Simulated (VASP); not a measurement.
# Timings for CeNiAsO: PBE, r²SCAN and more

The system is a crystal of composition CeNiAsO. A run at the r²SCAN level (8 atoms, 8×8×4 k mesh) needed 16 min in VASP, with 4 MPI ranks on an Intel Xeon 6975P-C (Granite Rapids).

Starting cell: 8 atoms, space group P4/nmm, edges of 4.015, 4.015 and 7.907 Å, angles of 90°, 15.93 Å³ per atom. Relaxations of cell and atoms, run with VASP 6.6.1. Further output: populations. Settings: plane waves to 600 eV with PAW (As, Ce, Ni, O); a 5×5×3 k mesh; spin-polarised. Hardware for each run: 1 MPI rank on an Intel Xeon 6975P-C (Granite Rapids).

| Method | Relaxed volume (Å³/atom) | Gap (eV) | Wall time |
| --- | --- | --- | --- |
| PBE | 16.02 | none | 14 min |
| RPBE | 16.49 | none | 19 min |

No ratio is drawn from the two times, because of possibly different states.

Another cell: 8 atoms, space group P4/nmm, edges of 3.993, 3.993 and 7.992 Å, angles of 90°, 15.93 Å³ per atom. Single point with forces, stress and populations, computed with VASP 6.6.1. Settings: plane waves to 520 eV with PAW (As, Ce, Ni, O); an 8×8×4 k mesh; spin-polarised. r²SCAN took 16 min with 4 MPI ranks on an Intel Xeon 6975P-C (Granite Rapids). Result: no gap, pressure −1.2 GPa, largest force 0.135 eV/Å.

The time of r²SCAN includes a first step with PBE, which took 3.7 min.

Each step of the r²SCAN run was launched with `mpirun -np 4 vasp_std > vasp.out`.

Each time is the wall time of a single run on a host shared with other jobs, which makes it rough. Some runs may not have reached the lowest state. Results belong to these settings; their convergence is not shown here.
